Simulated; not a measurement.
# Si19AsH32 at 6 levels of theory: results, times and hardware

Si19AsH32 has 52 atoms, and is taken here as neutral and with spin multiplicity 2. A run at the PBE-QIDH/def2-SVP level (534 basis functions) took 8.0 s, on one NVIDIA H100 GPU and 2 threads of an AMD EPYC 7R13 (Zen 3), building on an earlier run.

Neighbour distances: Si–As 2.37 to 2.40 Å, Si–Si 2.34 to 2.38 Å, Si–H 1.50 to 1.53 Å. Single points, run with an electronic-structure code. Settings: def2-SVP (534 functions); unrestricted; no search from other starts; density fitting. Each one ran with one NVIDIA H100 GPU and 2 threads of an AMD EPYC 7R13 (Zen 3).
- PBE-D4 (started from an earlier run): 6.0 s; energy −7750.45662 hartree
- B97M-V (started from an earlier run): 14 s; energy −7751.76944 hartree
- r²SCAN-D4 (started from an earlier run): 8.0 s; energy −7753.11783 hartree
- B3LYP-D4 (started from an earlier run): 6.0 s; energy −7754.10845 hartree
- PBE0-D4: 6.0 s; energy −7751.09162 hartree
- PBE-QIDH (104 frozen orbitals; started from an earlier run): 8.0 s; energy −7748.83300 hartree

No ratio to PBE-D4 is drawn for the higher levels, because of different settings or a start from an earlier run.

The PBE-QIDH run was launched with `dft run in.yaml --threads 2 --pin off --events-out ev --progress --plain --max-ram 31744MiB --backend cuda --devices 0, --max-vram 18GiB`.

Times are wall-clock times, each measured once on a host shared with other jobs, which makes it rough. Other jobs may have used the GPU too. The times of the program are those of a development build of December 2026. Results belong to these settings; their convergence is not shown here.
